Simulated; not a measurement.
# The cost of calculations on C3H6AlLi

C3H6AlLi has 11 atoms, and is taken here as neutral and with spin multiplicity 1. A run at the CCSD(T)/def2-SVP level (99 basis functions) finished in 21 s, on 2 threads of an AMD EPYC (Zen 3). Every run below took under a minute.

Neighbour distances include: Al–C 1.90 Å, C–C 1.38 to 1.42 Å, Li–C 2.04 to 2.13 Å, Al–H 1.60 Å. Single points, computed with an electronic-structure code. Hardware for each run: 2 threads of an AMD EPYC (Zen 3).

| Method | Basis | Energy (hartree) | Correlation energy (hartree) | HOMO–LUMO gap (eV) | Dipole (D) | Wall time | Notes |
| --- | --- | --- | --- | --- | --- | --- | --- |
| PBE0 | def2-TZVPD (225 functions) | −367.61685 | – | 4.08 | 5.06 | 23 s | also forces |
| MP2 | def2-TZVPP (238 functions) | −367.11008 | −0.62946 | – | – | 16 s | 8 frozen orbitals |
| CCSD(T) | def2-SVP (99 functions) | −366.81657 | −0.55452 | – | – | 21 s | 8 frozen orbitals |

No ratio to PBE0/def2-TZVPD is drawn for MP2/def2-TZVPP or CCSD(T)/def2-SVP, since the runs differ in settings.

Another geometry was used too. Neighbour distances include: Al–C 1.93 Å, C–C 1.38 to 1.42 Å, Li–C 1.99 to 2.44 Å, Al–H 1.56 to 1.57 Å. Single point, computed with an electronic-structure code. Settings: def2-SVP (99 functions); no search from other starts. r²SCAN-D4 took 5.4 s on 2 threads of an AMD EPYC (Zen 3). Result: energy −367.55914 hartree.

The CCSD(T)/def2-SVP run was launched with `dft run input.yaml --threads 2 --pin off --max-ram 4350MiB --events-out events.jsonl --progress --plain --runs-dir runs`.

Times are wall-clock times, each measured once on a shared host, where other jobs can slow it. The program was a development build of December 2026, and later builds may differ in speed. Unless noted, its times include a search for a lower state from other starts. The results hold for the settings shown, and need not be converged.
